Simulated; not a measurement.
# C2H3In at 2 levels of theory: results, times and hardware

C2H3In has 6 atoms, and is taken here as neutral and with spin multiplicity 1. A run at the r²SCAN-D4/def2-SVP level (69 basis functions) finished in 1.8 s, on 1 thread of an Arm Neoverse V1. Every run below took under ten seconds.

Neighbour distances: C–C 1.20 Å, In–H 2.04 Å, C–H 1.05 to 1.06 Å. No bond of normal length joins C2H2 and InH, which come within 2.22 Å. Single points, computed with an electronic-structure code. Hardware for each run: 1 thread of an Arm Neoverse V1.
- r²SCAN-D4 (def2-SVP, 69 functions; no search from other starts; core potential): 1.8 s; energy −267.99101 hartree
- HF (STO-3G, 40 functions): 0.50 s; energy −5759.20457 hartree

No cost ratio is given, since the runs differ in settings.

The r²SCAN-D4/def2-SVP run was launched with `dft run input.yaml --threads 1 --pin off --max-ram 2610MiB --events-out events.jsonl --progress --plain --runs-dir runs`.

Each time is the wall time of a single run on a shared host, where other jobs can slow it. The times of the program are those of a development build of December 2026. Unless noted, its times include a search for a lower state from other starts. The results hold for the settings shown, and need not be converged.
